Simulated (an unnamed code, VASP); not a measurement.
# C32H8 at 2 levels of theory: results, times and hardware

The system is a slab of composition C32H8. A run at the HSE06 level (40 atoms, 2×2×1 k mesh) took 2.0 min in the unnamed code, on 7 threads of an Arm Neoverse V2.

Starting cell: 40 atoms, edges of 5.026, 5.026 and 21.719 Å, angles of 90°. Relaxation of the atoms, computed with VASP 6.6.1. Settings: plane waves to 520 eV with PAW (C, H); a 3×3×1 k mesh; no spin polarisation. PBEsol result: gap 3.55 eV.

Cell: 40 atoms, edges of 5.026, 5.026 and 21.719 Å, angles of 90°. Its atoms' positions may differ from those above. Single point with forces, populations and analysis of states, computed with the unnamed code. Settings: plane waves to 420 eV with PAW; a 2×2×1 k mesh; no spin polarisation. HSE06 took 2.0 min on 7 threads of an Arm Neoverse V2. Result: gap 4.28 eV, largest force 0.372 eV/Å.

The HSE06 run was launched with `dft run in.yaml --threads 7 --pin off --max-ram 13300MiB --runs-dir r --events-out ev --progress --plain`.

Times are wall-clock times, each measured once on a shared host, where other jobs can slow it. The times of the unnamed code are those of a development build of December 2026. Gaps lie between the cell's highest filled and lowest empty level on the k mesh. Results belong to these settings; their convergence is not shown here.
